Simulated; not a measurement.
How long does HSE06 take for Ga64As63S?

The system is a supercell of composition Ga64As63S with a charge of +1 per cell. A run at the HSE06 level (128 atoms, 1×1×1 shifted k mesh) finished in 4.1 min, on one NVIDIA GB200 GPU and 8 threads of an Arm Neoverse V2. Every run below took under five minutes.

Cell: 128 atoms, edges of 16.009 Å, angles of 60°, 22.67 Å³ per atom. Single points with forces, populations and analysis of states, run with an electronic-structure code. Settings: a 1×1×1 shifted k mesh; no spin polarisation; symmetry off. Each one ran with one NVIDIA GB200 GPU and 8 threads of an Arm Neoverse V2.

Method  Basis        Gap (eV)  Largest force (eV/Å)  Wall time
r²SCAN  PAW, 500 eV  1.37      0.079                 15 s
HSE06   PAW, 420 eV  –         0.052                 4.1 min

No cost ratio is given, since the runs differ in settings. At one k point in this cell, the results of HSE06 may be off.

The HSE06 run was launched with:
    dft run in.yaml --threads 8 --pin off --max-ram 118750MiB --runs-dir r --events-out ev --progress --plain --backend cuda --devices 0, --max-vram 170GiB

Times are wall-clock times, each measured once on a host shared with other jobs, which makes it rough. Other jobs may have used the GPU too. The program was a development build of December 2026, and later builds may differ in speed. Gaps lie between the cell's highest filled and lowest empty level on the k mesh. Results belong to these settings; their convergence is not shown here.
